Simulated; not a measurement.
# Timings for GaIBrF: LDA, CCSD(T) and more

GaIBrF (SMILES [F][Ga]([Br])[I]) has 4 atoms, and is taken here as neutral and with spin multiplicity 1. A run at the CCSD(T)/def2-TZVPP level (177 basis functions) took 1.9 min, on 4 threads of an Arm Neoverse V1. Every run below took under five minutes.

Neighbour distances: Ga–I 2.45 Å, Ga–Br 2.26 Å, Ga–F 1.74 Å. Single points, run with an electronic-structure code. Settings: core potential. Each one ran with 4 threads of an Arm Neoverse V1.

| Method | Basis | Energy (hartree) | Correlation energy (hartree) | HOMO–LUMO gap (eV) | Dipole (D) | Wall time | Notes |
| --- | --- | --- | --- | --- | --- | --- | --- |
| LDA | def2-TZVPP (177 functions) | −4889.13751 | – | 3.88 | – | 1.1 s |  |
| BLYP-D4 | def2-TZVPP (177 functions) | −4896.80775 | – | 3.88 | – | 1.7 s |  |
| B97M-V | def2-TZVPP (177 functions) | −4895.87829 | – | – | – | 7.5 s |  |
| r²SCAN-D4 | def2-TZVPP (177 functions) | −4896.81875 | – | 4.58 | 1.47 | 4.5 s | also forces |
| BHLYP-D4 | def2-TZVPP (177 functions) | −4896.65706 | – | 7.94 | – | 3.3 s |  |
| HSE06-D4 | def2-TZVPP (177 functions) | −4896.13649 | – | 5.31 | – | 3.4 s |  |
| PBE0-D4 | def2-TZVPP (177 functions) | −4896.13767 | – | 6.07 | – | 3.0 s |  |
| B2PLYP | def2-TZVPP (177 functions) | −4895.80182 | – | – | – | 5.5 s | 23 frozen orbitals |
| MP2 | def2-QZVPP (317 functions) | −4894.06387 | −1.98910 | – | – | 14 s | 23 frozen orbitals |
| RPA@PBE | def2-TZVPP (177 functions) | −4893.59700 | −1.68970 | – | – | 3.8 s | 23 frozen orbitals |
| CCSD(T) | def2-TZVPP (177 functions) | −4893.21165 | −1.23213 | – | – | 1.9 min | 23 frozen orbitals |

On like hardware and at like settings, B2PLYP/def2-TZVPP took about 5.2 times as long as LDA/def2-TZVPP, RPA@PBE/def2-TZVPP about 3.6 times and CCSD(T)/def2-TZVPP about 110 times. No ratio to LDA/def2-TZVPP is drawn for r²SCAN-D4/def2-TZVPP or MP2/def2-QZVPP, since the runs differ in settings.

The CCSD(T)/def2-TZVPP run was launched with `dft run in.yaml --threads 4 --pin off --events-out ev --progress --plain --max-ram 10444MiB`.

Times are wall-clock times, each measured once on a host shared with other jobs, which makes it rough. The program was a development build of December 2026, and later builds may differ in speed. Unless noted, its times include a search for a lower state from other starts. Results belong to these settings; their convergence is not shown here.
